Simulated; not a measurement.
# What r²SCAN and CCSD(T) cost for CH8GeO2Si

CH8GeO2Si (SMILES CO[SiH2][GeH2][OH]) has 13 atoms, and is taken here as neutral and with spin multiplicity 1. A run at the CCSD(T)/def2-SVP level (132 basis functions) took 58 s, on 2 threads of an Intel Xeon at 2.5 GHz (Skylake/Cascade Lake). Every run below took under a minute.

Neighbour distances include: Ge–Si 2.37 Å, Ge–O 1.80 Å, Si–O 1.67 Å, C–O 1.41 Å. Single points, computed with an electronic-structure code. Each one ran with 2 threads of an Intel Xeon at 2.5 GHz (Skylake/Cascade Lake).

| Method | Basis | Energy (hartree) | Correlation energy (hartree) | Wall time | Notes |
| --- | --- | --- | --- | --- | --- |
| MP2 | def2-TZVPP (295 functions) | −2557.73481 | −1.03722 | 27 s | 17 frozen orbitals |
| CCSD(T) | def2-SVP (132 functions) | −2557.00244 | −0.91497 | 58 s | 17 frozen orbitals |

No cost ratio is given, since the runs differ in settings.

Another geometry was used too. Neighbour distances include: Ge–Si 2.36 Å, Ge–O 1.76 Å, Si–O 1.62 Å, C–O 1.39 Å. Single point, computed with an electronic-structure code. Settings: def2-SVP (132 functions); no search from other starts. r²SCAN-D4 took 11 s on 2 threads of an Intel Xeon at 2.5 GHz (Skylake/Cascade Lake). Result: energy −2559.25428 hartree, HOMO–LUMO gap 5.43 eV.

The CCSD(T)/def2-SVP run was launched with `dft run input.yaml --threads 2 --pin off --max-ram 5220MiB --events-out events.jsonl --progress --plain --runs-dir runs`.

Each time is the wall time of a single run on a shared host, where other jobs can slow it. The program was a development build of December 2026, and later builds may differ in speed. Unless noted, its times include a search for a lower state from other starts. The results hold for the settings shown, and need not be converged.
